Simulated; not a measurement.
# The cost of calculations on Ge3As4

The system is a crystal of composition Ge3As4. A relaxation of cell and atoms at the r²SCAN+rVV10 level (7 atoms, 8×8×8 k mesh) needed 6.0 min, on 4 threads of an Arm Neoverse V1. Every run below took under ten minutes.

Starting cell: 7 atoms, space group Immm, edges of 10.898 Å, angles of 160.4°, 160.7° and 27.7°, 20.52 Å³ per atom. Relaxation of cell and atoms, run with an electronic-structure code. Settings: plane waves to 500 eV with PAW; an 8×8×8 k mesh; no spin polarisation. r²SCAN+rVV10 took 6.0 min on 4 threads of an Arm Neoverse V1. Result: relaxed volume 21.98 Å³/atom, no gap.

Starting cell: 7 atoms, space group Immm, edges of 9.663 Å, angles of 155.7°, 153.9° and 36°, 23.30 Å³ per atom. Relaxation of cell and atoms, computed with an electronic-structure code. Settings: plane waves to 420 eV with PAW; an 8×8×8 k mesh; no spin polarisation. PBEsol took 4.1 min on 4 threads of an Arm Neoverse V1. Result: relaxed volume 20.52 Å³/atom, no gap.

The r²SCAN+rVV10 run was launched with `dft run input.yaml --threads 4 --pin off --max-ram 4608MiB --backend cpu --events-out ev --progress --plain --runs-dir out`.

Times are wall-clock times, each measured once on a shared host, where other jobs can slow it. The times of the program are those of a development build of December 2026. Results belong to these settings; their convergence is not shown here.
